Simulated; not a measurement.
# What PBE and HSE06 cost for Hf3TaSi4O16

The system is a supercell of composition Hf3TaSi4O16. A run at the HSE06 level (24 atoms, 1×1×1 shifted k mesh) took 28 s, on one NVIDIA H100 GPU and 2 threads of an AMD EPYC 7R13 (Zen 3), building on an earlier run. Every run below took under a minute.

Cell: 24 atoms, edges of 6.647, 6.647 and 6.015 Å, angles of 90°, 11.07 Å³ per atom. Single points with forces, computed with an electronic-structure code. Settings: a 1×1×1 shifted k mesh; spin-polarised; total moment held. Each run used one NVIDIA H100 GPU and 2 threads of an AMD EPYC 7R13 (Zen 3).
- PBE (plane waves to 550 eV with PAW (an earlier set)): 2.0 s; gap 1.14 eV, largest force 0.025 eV/Å, net moment 1.00 μB
- r²SCAN (plane waves to 500 eV with PAW (an earlier set)): 4.6 s; gap 1.67 eV, largest force 0.362 eV/Å, net moment 1.00 μB
- HSE06 (plane waves to 420 eV with PAW (an earlier set); started from an earlier run; also populations, field gradients and analysis of states): 28 s; gap 2.88 eV, largest force 0.416 eV/Å, net moment 1.00 μB

No ratio to PBE is drawn for r²SCAN or HSE06, since the runs differ in settings.

Each time is the wall time of a single run on a host shared with other jobs, which makes it rough. Other jobs may have used the GPU too. The times of the program are those of a development build of December 2026. With spin, its times can include a search for a lower state. Gaps lie between the cell's highest filled and lowest empty level on the k mesh. The 1×1×1 mesh is coarse, and a denser one would cost more. Results belong to these settings; their convergence is not shown here.
